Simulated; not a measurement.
# Timings for TiOF: PBE, CCSDT(Q) and more

TiOF has 3 atoms, and is taken here as neutral and with spin multiplicity 6, which need not be its ground state. A run at the CCSDT(Q)/def2-SVP level (59 basis functions) took 23 s, on one NVIDIA H100 GPU and 2 threads of an AMD EPYC 7R13 (Zen 3).

Neighbour distances: Ti–F 1.81 Å, Ti–O 2.57 Å. Single points, run with an electronic-structure code. Settings: def2-SVP (59 functions); unrestricted.

| Method | Energy (hartree) | Correlation energy (hartree) | Wall time | Hardware | Notes |
| --- | --- | --- | --- | --- | --- |
| PBE | −1023.70055 | – | 18 s | 1 thread, AMD EPYC 7R13 (Zen 3) |  |
| r²SCAN | −1024.00135 | – | 32 s | 1 thread, AMD EPYC 7R13 (Zen 3) |  |
| HF | −1022.43683 | – | 5.5 s | 1 thread, AMD EPYC 7R13 (Zen 3) |  |
| B3LYP | −1024.12132 | – | 8.5 s | 1 thread, AMD EPYC 7R13 (Zen 3) |  |
| PBE0 | −1023.73600 | – | 8.0 s | 1 thread, AMD EPYC 7R13 (Zen 3) |  |
| ωB97M-V | −1024.00087 | – | 27 s | 1 thread, AMD EPYC 7R13 (Zen 3) |  |
| B2PLYP | −1023.72049 | – | 10 s | 1 thread, AMD EPYC 7R13 (Zen 3) | 11 frozen orbitals |
| RPA@PBE | −1022.96794 | −0.60186 | 16 s | 1 thread, AMD EPYC 7R13 (Zen 3) | 11 frozen orbitals |
| CCSD(T) | −1022.79089 | −0.35405 | 69 s | 1 thread, AMD EPYC 7R13 (Zen 3) | 11 frozen orbitals |
| CCSDT(Q) | −1022.79233 | −0.35549 | 23 s | 1 × NVIDIA H100 + 2 threads, AMD EPYC 7R13 (Zen 3) | 11 frozen orbitals |

No ratio to PBE is drawn for the higher levels, because of different hardware or searches for a lower state. CCSDT(Q) lies 1.44 millihartree below CCSD(T).

The CCSDT(Q) run was launched with `dft run in.yaml --threads 2 --pin off --events-out ev --progress --plain --max-ram 16896MiB --backend cuda --devices 0, --max-vram 18GiB`.

Each time is the wall time of a single run on a host shared with other jobs, which makes it rough. Other jobs may have used the GPU too. The times of the program are those of a development build of December 2026. Unless noted, its times include a search for a lower state from other starts. Results belong to these settings; their convergence is not shown here.
